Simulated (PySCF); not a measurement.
# What r²SCAN and B2PLYP cost for C2H4AlNO

C2H4AlNO has 9 atoms, and is taken here with a charge of +1 and with spin multiplicity 2. A run at the B2PLYP/6-31G* level (82 basis functions) needed 57 s in PySCF, on 1 thread of an Arm Neoverse V1. Every run below took under five minutes.

Neighbour distances include: Al–N 1.78 Å, Al–C 1.94 Å, C–O 1.17 Å, C–N 1.19 Å. Single points, computed with PySCF 2.14.0. Settings: unrestricted. Hardware for each run: 1 thread of an Arm Neoverse V1.

| Method | Basis | Energy (hartree) | Wall time | Notes |
| --- | --- | --- | --- | --- |
| TPSS | 6-31G* (82 functions) | −450.76312 | 1.7 min |  |
| r²SCAN | 6-31G* (82 functions) | −450.56314 | 1.8 min |  |
| HF | 3-21G (57 functions) | −446.54436 | 3.0 s |  |
| B3LYP | 6-31G* (82 functions) | −450.71985 | 47 s |  |
| M06-2X | 6-31G* (82 functions) | −450.57118 | 1.9 min |  |
| PBE0 | 6-31G* (82 functions) | −450.34246 | 46 s |  |
| B2PLYP | 6-31G* (82 functions) | −450.36397 | 57 s | 9 frozen orbitals |

With matching settings and hardware, PBE0/6-31G* took about 0.45 times as long as TPSS/6-31G*, and B2PLYP/6-31G* about 0.55 times. A ratio under one can come from fewer iterations or a quieter host. ⟨S²⟩ of the unrestricted determinant reaches 0.91, against 0.75 for a pure spin state.

The B2PLYP/6-31G* run was launched with `OMP_NUM_THREADS=1 python input.py`.

Each time is the wall time of a single run on a host shared with other jobs, which makes it rough. Results belong to these settings; their convergence is not shown here.
